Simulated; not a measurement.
# C4H6OSSi at 3 levels of theory: results, times and hardware

C4H6OSSi (SMILES O[Si]1(S)C=CC=C1) has 13 atoms, and is taken here as neutral and with spin multiplicity 1. A run at the CCSD(T)/def2-SVP level (136 basis functions) needed 66 s, on 2 threads of an Intel Xeon at 2.5 GHz (Skylake/Cascade Lake). Every run below took under five minutes.

Neighbour distances include: Si–S 2.16 Å, Si–O 1.66 Å, Si–C 1.87 to 1.88 Å, C–C 1.35 to 1.49 Å. Single points, computed with an electronic-structure code. Each one ran with 2 threads of an Intel Xeon at 2.5 GHz (Skylake/Cascade Lake).
- MP2 (def2-TZVPP, 323 functions; 15 frozen orbitals): 46 s; energy −917.61984 hartree, correlation energy −1.15795 hartree
- CCSD(T) (def2-SVP, 136 functions; 15 frozen orbitals): 66 s; energy −916.96479 hartree, correlation energy −1.01758 hartree

No cost ratio is given, since the runs differ in settings.

Another geometry was used too. Neighbour distances include: Si–S 2.17 Å, Si–O 1.62 Å, Si–C 1.88 to 1.89 Å, C–C 1.34 to 1.46 Å. Single point, run with an electronic-structure code. Settings: def2-SVP (136 functions); no search from other starts. r²SCAN-D4 took 6.6 s on 2 threads of an Intel Xeon at 2.5 GHz (Skylake/Cascade Lake). Result: energy −918.41474 hartree, HOMO–LUMO gap 3.21 eV.

The CCSD(T)/def2-SVP run was launched with `dft run input.yaml --threads 2 --pin off --max-ram 5220MiB --events-out events.jsonl --progress --plain --runs-dir runs`.

Each time is the wall time of a single run on a host shared with other jobs, which makes it rough. The program was a development build of December 2026, and later builds may differ in speed. Unless noted, its times include a search for a lower state from other starts. Results belong to these settings; their convergence is not shown here.
